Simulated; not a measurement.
# What PBE and CCSD(T) cost for CH8ClNOSi2

CH8ClNOSi2 (SMILES CO[Si](N)([SiH3])Cl) has 14 atoms, and is taken here as neutral and with spin multiplicity 1. A run at the CCSD(T)/def2-TZVPP level (331 basis functions) took 7.0 s, on one NVIDIA H100 GPU and 2 threads of an AMD EPYC 7R13 (Zen 3). Every run below took under ten seconds.

Neighbour distances include: Si–Cl 2.07 Å, Si–Si 2.33 Å, Si–O 1.63 Å, Si–N 1.71 Å. Single points, run with an electronic-structure code. Each run used one NVIDIA H100 GPU and 2 threads of an AMD EPYC 7R13 (Zen 3).

| Method | Basis | Energy (hartree) | Correlation energy (hartree) | HOMO–LUMO gap (eV) | Dipole (D) | Wall time | Notes |
| --- | --- | --- | --- | --- | --- | --- | --- |
| PBE-D4 | def2-TZVPP (331 functions) | −1211.62684 | – | 5.57 | 2.32 | 2.1 s | also forces |
| r²SCAN-D4 | def2-TZVPP (331 functions) | −1212.14174 | – | 6.15 | 2.36 | 2.7 s | also forces |
| PBE0-D4 | def2-TZVPP (331 functions) | −1211.73393 | – | 7.72 | – | 1.8 s |  |
| ωB97M-V | def2-TZVPP (331 functions) | −1212.17663 | – | 11.57 | 2.32 | 3.4 s | also forces |
| ωB97X-V | def2-TZVPP (331 functions) | −1212.10217 | – | 12.09 | – | 2.7 s |  |
| B2PLYP | def2-TZVPP (331 functions) | −1211.81050 | – | – | – | 2.3 s | 18 frozen orbitals |
| MP2 | def2-QZVPP (621 functions) | −1210.62547 | −1.14227 | – | – | 3.6 s | 18 frozen orbitals |
| CCSD(T) | def2-TZVPP (331 functions) | −1210.60992 | −1.16618 | – | – | 7.0 s | 18 frozen orbitals |

No ratio to PBE-D4/def2-TZVPP is drawn for the higher levels, because of different settings or a GPU on a shared host.

The CCSD(T)/def2-TZVPP run was launched with `dft run in.yaml --threads 2 --pin off --events-out ev --progress --plain --max-ram 20480MiB --backend cuda --devices 0, --max-vram 18GiB`.

Each time is the wall time of a single run on a host shared with other jobs, which makes it rough. Other jobs may have used the GPU too. The program was a development build of December 2026, and later builds may differ in speed. Unless noted, its times include a search for a lower state from other starts. The results hold for the settings shown, and need not be converged.
